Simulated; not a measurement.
# C2H3ClO2S: results and run times by method

C2H3ClO2S (SMILES OC(O)(Cl)C=S) has 9 atoms, and is taken here as neutral and with spin multiplicity 1. A run at the CCSD(T)/def2-TZVPP level (250 basis functions) finished in 3.9 min, on 4 threads of an Arm Neoverse V2. Every run below took under five minutes.

Neighbour distances include: C–Cl 1.88 Å, C–S 1.60 Å, C–O 1.34 to 1.35 Å, C–C 1.51 Å. Single points, computed with an electronic-structure code. Hardware for each run: 4 threads of an Arm Neoverse V2.

| Method | Basis | Energy (hartree) | Correlation energy (hartree) | HOMO–LUMO gap (eV) | Dipole (D) | Wall time | Notes |
| --- | --- | --- | --- | --- | --- | --- | --- |
| LDA | def2-TZVPP (250 functions) | −1082.34790 | – | 2.32 | – | 1.6 s |  |
| BLYP-D4 | def2-TZVPP (250 functions) | −1086.92736 | – | 2.40 | – | 2.6 s |  |
| B97M-V | def2-TZVPP (250 functions) | −1086.69661 | – | 2.85 | – | 11 s |  |
| r²SCAN-D4 | def2-TZVPP (250 functions) | −1086.79268 | – | 2.71 | 1.26 | 6.5 s | also forces |
| BHLYP-D4 | def2-TZVPP (250 functions) | −1086.83997 | – | 6.73 | – | 4.6 s |  |
| HSE06-D4 | def2-TZVPP (250 functions) | −1086.40422 | – | 3.75 | – | 4.4 s |  |
| PBE0-D4 | def2-TZVPP (250 functions) | −1086.43013 | – | 4.53 | – | 4.1 s |  |
| B2PLYP | def2-TZVPP (250 functions) | −1086.54203 | – | – | – | 8.0 s | 14 frozen orbitals |
| MP2 | def2-QZVPP (458 functions) | −1085.61760 | −1.25552 | – | – | 31 s | 14 frozen orbitals |
| RPA@PBE | def2-TZVPP (250 functions) | −1086.07274 | −1.82190 | – | – | 7.5 s | 14 frozen orbitals |
| CCSD(T) | def2-TZVPP (250 functions) | −1085.57922 | −1.25096 | – | – | 3.9 min | 14 frozen orbitals |

At the same numerical settings on the same kind of machine, B2PLYP/def2-TZVPP took about 5.0 times as long as LDA/def2-TZVPP, RPA@PBE/def2-TZVPP about 4.7 times and CCSD(T)/def2-TZVPP about 140 times. No ratio to LDA/def2-TZVPP is drawn for r²SCAN-D4/def2-TZVPP or MP2/def2-QZVPP, since the runs differ in settings.

The CCSD(T)/def2-TZVPP run was launched with `dft run in.yaml --threads 4 --pin off --events-out ev --progress --plain --max-ram 10444MiB`.

Each time is the wall time of a single run on a host shared with other jobs, which makes it rough. The times of the program are those of a development build of December 2026. Unless noted, its times include a search for a lower state from other starts. The results hold for the settings shown, and need not be converged.
